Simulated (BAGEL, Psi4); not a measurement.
# How long does B3LYP take for SiNH3Cl?

SiNH3Cl has 6 atoms, and is taken here with a charge of +1 and with spin multiplicity 1. A run at the B3LYP/6-311+G** level (100 basis functions) finished in 7.8 s in BAGEL, on 1 thread of an Intel Xeon Platinum 8488C (Sapphire Rapids).

Neighbour distances: Si–Cl 2.04 Å, Si–N 1.74 Å, Si–H 1.48 Å, N–H 1.02 Å. Single points, computed with Psi4 1.11. Settings: 6-311+G** (100 functions). Each one ran with 1 thread of an Intel Xeon 6975P-C (Granite Rapids).
- SVWN5 (also forces): 12 s; energy −802.76802 hartree, HOMO–LUMO gap 0.19 eV
- revPBE (also forces): 21 s; energy −805.71122 hartree, HOMO–LUMO gap 0.24 eV
- r²SCAN: 31 s; energy −805.76926 hartree, HOMO–LUMO gap 0.38 eV

No ratio to SVWN5 is drawn for r²SCAN, since the runs differ in settings.

The geometry is the same as above. Single points, run with BAGEL 1.2.2. Settings: 6-311+G** (100 functions); density fitting with qzvpp-jkfit. Each one ran with 1 thread of an Intel Xeon Platinum 8488C (Sapphire Rapids).
- HF: 1.3 s; energy −804.25536 hartree, HOMO–LUMO gap 8.12 eV
- B3LYP: 7.8 s; energy −805.89403 hartree, HOMO–LUMO gap 1.36 eV

No ratio is drawn from the two times, because of a very short run.

The B3LYP run was launched with `BAGEL_NUM_THREADS=1 BAGEL calc.json > calc.out`.

Each time is the wall time of a single run on a host shared with other jobs, which makes it rough. The results hold for the settings shown, and need not be converged.
